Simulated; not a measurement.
# CH3BO: results and run times by method

CH3BO has 6 atoms, and is taken here as neutral and with spin multiplicity 1. A run at the CCSD(T)/def2-TZVPP level (135 basis functions) needed 8.5 s, on 2 threads of an Arm Neoverse V1. Every run below took under ten seconds.

Neighbour distances: C–O 1.44 Å, B–C 1.56 Å, O–H 0.96 Å, C–H 1.09 to 1.10 Å. Single points, run with an electronic-structure code. Settings: def2-TZVPP (135 functions). Each one ran with 2 threads of an Arm Neoverse V1.

| Method | Energy (hartree) | Correlation energy (hartree) | HOMO–LUMO gap (eV) | Wall time | Notes |
| --- | --- | --- | --- | --- | --- |
| PBE-D4 | −139.71546 | – | – | 1.0 s |  |
| r²SCAN-D4 | −139.80550 | – | – | 1.9 s |  |
| B3LYP-D4 | −139.90323 | – | – | 1.2 s |  |
| PBE0-D4 | −139.72385 | – | 4.52 | 1.2 s |  |
| ωB97M-V | −139.83854 | – | – | 3.4 s |  |
| CCSD(T) | −139.61124 | −0.53199 | – | 8.5 s | 3 frozen orbitals |

With matching settings and hardware, r²SCAN-D4 took about 1.9 times as long as PBE-D4, ωB97M-V about 3.4 times and CCSD(T) about 8.5 times.

The CCSD(T) run was launched with `dft run in.yaml --threads 2 --pin off --events-out ev --progress --plain --max-ram 4352MiB`.

Times are wall-clock times, each measured once on a shared host, where other jobs can slow it. The times of the program are those of a development build of December 2026. Unless noted, its times include a search for a lower state from other starts. The results hold for the settings shown, and need not be converged.
